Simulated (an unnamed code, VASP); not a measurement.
# What r²SCAN cost for TlGaF6

The system is a crystal of composition TlGaF6. A relaxation of cell and atoms at the r²SCAN+rVV10 level (8 atoms, 6×6×6 k mesh) needed 46 min in VASP, with 1 MPI rank on an Intel Xeon.

Starting cell: 8 atoms, space group Fm-3m, edges of 5.720 Å, angles of 60°, 16.54 Å³ per atom. Relaxation of cell and atoms, run with VASP 6.6.1. Settings: plane waves to 660 eV with PAW (F, Ga_d, Tl_d); a 6×6×6 k mesh; no spin polarisation. r²SCAN+rVV10 took 46 min with 1 MPI rank on an Intel Xeon. Result: relaxed volume 16.39 Å³/atom, gap 3.16 eV.

The time of r²SCAN+rVV10 includes a first relaxation with PBE, which took 6.7 min.

Starting cell: 8 atoms, edges of 5.732, 5.643 and 5.636 Å, angles of 60.3°, 59.8° and 60.2°, 16.15 Å³ per atom. Relaxation of cell and atoms, computed with the unnamed code. Further output: fields on a grid. Settings: plane waves to 420 eV with PAW; a 4×4×4 k mesh; no spin polarisation. PBEsol result: relaxed volume 13.69 Å³/atom, gap 2.87 eV.

Each step of the r²SCAN+rVV10 run was launched with `mpirun -np 1 vasp_std > vasp.out`.

Times are wall-clock times, each measured once on a shared host, where other jobs can slow it. Gaps are read on the k mesh, which can miss the band edges. The results hold for the settings shown, and need not be converged.
